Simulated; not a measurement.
# What HF and r²SCAN cost for C2HMgN

C2HMgN has 5 atoms, and is taken here as neutral and with spin multiplicity 1. A run at the r²SCAN-D4/def2-SVP level (65 basis functions) took 1.7 s, on 1 thread of an Arm Neoverse V2. Every run below took under ten seconds.

Neighbour distances: Mg–C 2.08 Å, C–N 1.27 to 1.52 Å, C–C 1.40 Å, C–H 1.07 Å. Single points, run with an electronic-structure code. Each one ran with 1 thread of an Arm Neoverse V2.

| Method | Basis | Energy (hartree) | Wall time | Notes |
| --- | --- | --- | --- | --- |
| r²SCAN-D4 | def2-SVP (65 functions) | −331.18271 | 1.7 s | no search from other starts |
| HF | STO-3G (25 functions) | −325.97691 | 0.10 s |  |

No cost ratio is given, since the runs differ in settings.

The r²SCAN-D4/def2-SVP run was launched with `dft run input.yaml --threads 1 --pin off --max-ram 2610MiB --events-out events.jsonl --progress --plain --runs-dir runs`.

Times are wall-clock times, each measured once on a host shared with other jobs, which makes it rough. The times of the program are those of a development build of December 2026. Unless noted, its times include a search for a lower state from other starts. Results belong to these settings; their convergence is not shown here.
